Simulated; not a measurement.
Timings for Si2H3SO: HF and r²SCAN

Si2H3SO (SMILES [Si]O[SiH2]S) has 7 atoms, and is taken here as neutral and with spin multiplicity 2. A run at the r²SCAN-D4/def2-SVP level (83 basis functions) needed 5.7 s, on 2 threads of an Arm Neoverse V1.

Neighbour distances: Si–S 2.16 Å, Si–O 1.60 to 1.66 Å, S–H 1.33 Å, Si–H 1.45 Å. Single points, run with an electronic-structure code. Settings: unrestricted. Each run used 2 threads of an Arm Neoverse V1.

Method     Basis                    Energy (hartree)  Wall time  Notes
r²SCAN-D4  def2-SVP (83 functions)  −1053.74712       5.7 s      no search from other starts
HF         STO-3G (35 functions)    −1039.95120       0.52 s

No ratio is drawn from the two times, since the runs differ in settings.

The r²SCAN-D4/def2-SVP run was launched with:
    dft run input.yaml --threads 2 --pin off --max-ram 4350MiB --events-out events.jsonl --progress --plain --runs-dir runs

Each time is the wall time of a single run on a shared host, where other jobs can slow it. The times of the program are those of a development build of December 2026. Unless noted, its times include a search for a lower state from other starts. Results belong to these settings; their convergence is not shown here.
